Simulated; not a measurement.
# What r²SCAN and PBE0 cost for C4H9BN2O

C4H9BN2O (SMILES C=CN1CCNB1O) has 17 atoms, and is taken here as neutral and with spin multiplicity 3, which need not be its ground state. A run at the PBE0/def2-SVPD level (235 basis functions) finished in 13 s, on 4 threads of an Arm Neoverse V1. Every run below took under a minute.

Neighbour distances include: C–N 1.38 to 1.46 Å, B–O 1.37 Å, C–C 1.35 to 1.54 Å, B–N 1.43 to 1.44 Å. Single point, run with an electronic-structure code. Settings: def2-SVPD (235 functions); unrestricted. PBE0 took 13 s on 4 threads of an Arm Neoverse V1. Result: energy −366.71578 hartree.

Another geometry was used too. Neighbour distances include: C–N 1.37 to 1.45 Å, B–O 1.36 Å, C–C 1.33 to 1.54 Å, B–N 1.41 to 1.43 Å. Single point, run with an electronic-structure code. Settings: def2-SVP (157 functions); unrestricted; no search from other starts. r²SCAN-D4 took 5.1 s on 4 threads of an Arm Neoverse V1. Result: energy −366.89621 hartree.

The PBE0/def2-SVPD run was launched with `dft run input.yaml --threads 4 --pin off --max-ram 7830MiB --events-out events.jsonl --progress --plain --runs-dir runs`.

Each time is the wall time of a single run on a shared host, where other jobs can slow it. The program was a development build of December 2026, and later builds may differ in speed. Unless noted, its times include a search for a lower state from other starts. The results hold for the settings shown, and need not be converged.
